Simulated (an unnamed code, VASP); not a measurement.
# Timings for Yb3InC: PBE and r²SCAN

The system is a crystal of composition Yb3InC. A run at the r²SCAN level (5 atoms, 5×5×5 k mesh) needed 14 min in VASP, with 1 MPI rank on an Intel Xeon Platinum 8488C (Sapphire Rapids).

Cell: 5 atoms, space group Pm-3m, edges of 4.889 Å, angles of 90°, 23.37 Å³ per atom. Single point with fields on a grid, run with VASP 6.6.1. Settings: plane waves to 800 eV with PAW (C, In_d, Yb); a 5×5×5 k mesh; no spin polarisation. r²SCAN took 14 min with 1 MPI rank on an Intel Xeon Platinum 8488C (Sapphire Rapids). Result: no gap, pressure 0.0 GPa.

The time of r²SCAN includes a first step with PBE, which took 7.9 min. A busy host probably lengthened the run of r²SCAN.

Another cell: 5 atoms, space group Pm-3m, edges of 5.063 Å, angles of 90°, 25.96 Å³ per atom. Single point with forces and stress, computed with the unnamed code. Settings: plane waves to 420 eV with PAW; a 5×5×5 k mesh; spin-polarised; PBE. Result: no gap, pressure −3.7 GPa.

Each step of the r²SCAN run was launched with `mpirun -np 1 vasp_std > vasp.out`.

Times are wall-clock times, each measured once on a host shared with other jobs, which makes it rough. The unnamed code was a development build of December 2026. Some runs may not have reached the lowest state. Results belong to these settings; their convergence is not shown here.
